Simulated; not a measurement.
What HF and r²SCAN cost for AlGeSiH5

AlGeSiH5 (SMILES [AlH+][GeH-][SiH3]) has 8 atoms, and is taken here as neutral and with spin multiplicity 1. A run at the r²SCAN-D4/def2-SVP level (93 basis functions) took 1.9 s, on 2 threads of an Intel Xeon Platinum 8259CL (Cascade Lake). Every run below took under ten seconds.

Neighbour distances include: Ge–Si 2.44 Å, Al–Ge 2.36 Å, Ge–H 1.66 Å, Si–H 1.47 to 1.48 Å. Single points, run with an electronic-structure code. Hardware for each run: 2 threads of an Intel Xeon Platinum 8259CL (Cascade Lake).

Method     Basis                    Energy (hartree)  HOMO–LUMO gap (eV)  Wall time  Notes
r²SCAN-D4  def2-SVP (93 functions)  −2611.39193       3.41                1.9 s      no search from other starts
HF         STO-3G (41 functions)    −2579.18969       –                   0.30 s

No cost ratio is given, since the runs differ in settings.

The r²SCAN-D4/def2-SVP run was launched with:
    dft run input.yaml --threads 2 --pin off --max-ram 4350MiB --events-out events.jsonl --progress --plain --runs-dir runs

Times are wall-clock times, each measured once on a host shared with other jobs, which makes it rough. The times of the program are those of a development build of December 2026. Unless noted, its times include a search for a lower state from other starts. Results belong to these settings; their convergence is not shown here.
